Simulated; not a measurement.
# C2H14AlNO3Si2: results and run times by method

C2H14AlNO3Si2 (SMILES CNC.[OH][Al]([O][SiH3])[O][SiH3]) has 23 atoms, and is taken here as neutral and with spin multiplicity 1. A run at the CCSD(T)/def2-TZVPPD level (613 basis functions) needed 52 s, on one NVIDIA H100 GPU and 11 threads of an AMD EPYC 7R13 (Zen 3). Every run below took under a minute.

Neighbour distances include: Si–O 1.62 Å, Al–O 1.68 to 1.69 Å, C–N 1.43 to 1.44 Å, Si–H 1.49 Å. No bond of normal length joins C2H7N and AlSi2H7O3, which come within 2.14 Å. Single points, computed with an electronic-structure code.

| Method | Basis | Energy (hartree) | Correlation energy (hartree) | Wall time | Hardware | Notes |
| --- | --- | --- | --- | --- | --- | --- |
| BLYP-D4 | def2-TZVPPD (613 functions) | −1186.83169 | – | 2.5 s | 1 × NVIDIA H100 + 11 threads, AMD EPYC 7R13 (Zen 3) |  |
| PBE-D4 | def2-TZVPPD (613 functions) | −1186.04459 | – | 3.1 s | 1 × NVIDIA H100 + 11 threads, AMD EPYC 7R13 (Zen 3) |  |
| B97M-V | def2-TZVPPD (613 functions) | −1186.62843 | – | 4.1 s | 1 × NVIDIA H100 + 11 threads, AMD EPYC 7R13 (Zen 3) |  |
| r²SCAN-D4 | def2-TZVPPD (613 functions) | −1186.64376 | – | 3.1 s | 1 × NVIDIA H100 + 11 threads, AMD EPYC 7R13 (Zen 3) |  |
| HF | STO-3G (71 functions) | −1168.57469 | – | 0.35 s | 11 threads, AMD EPYC 7R13 (Zen 3) |  |
| B3LYP-D4 | def2-TZVPPD (613 functions) | −1187.02315 | – | 3.0 s | 1 × NVIDIA H100 + 11 threads, AMD EPYC 7R13 (Zen 3) |  |
| HSE06-D4 | def2-TZVPPD (613 functions) | −1186.11115 | – | 3.2 s | 1 × NVIDIA H100 + 11 threads, AMD EPYC 7R13 (Zen 3) |  |
| ωB97M-V | def2-TZVPPD (613 functions) | −1186.70517 | – | 4.2 s | 1 × NVIDIA H100 + 11 threads, AMD EPYC 7R13 (Zen 3) |  |
| B2PLYP | def2-TZVPPD (613 functions) | −1186.29265 | – | 4.1 s | 1 × NVIDIA H100 + 11 threads, AMD EPYC 7R13 (Zen 3) | 21 frozen orbitals |
| MP2 | def2-QZVPPD (1077 functions) | −1184.94828 | −1.73775 | 7.0 s | 1 × NVIDIA H100 + 11 threads, AMD EPYC 7R13 (Zen 3) | 21 frozen orbitals |
| CCSD(T) | def2-TZVPPD (613 functions) | −1184.93104 | −1.76373 | 52 s | 1 × NVIDIA H100 + 11 threads, AMD EPYC 7R13 (Zen 3) | 21 frozen orbitals |

No ratio to PBE-D4/def2-TZVPPD is drawn for the higher levels, because of different settings or a GPU on a shared host.

The CCSD(T)/def2-TZVPPD run was launched with `dft run in.yaml --threads 11 --pin off --events-out ev --progress --plain --max-ram 174080MiB --backend cuda --devices 0, --max-vram 75GiB`.

Times are wall-clock times, each measured once on a host shared with other jobs, which makes it rough. The times of the program are those of a development build of December 2026. Unless noted, its times include a search for a lower state from other starts. Results belong to these settings; their convergence is not shown here.
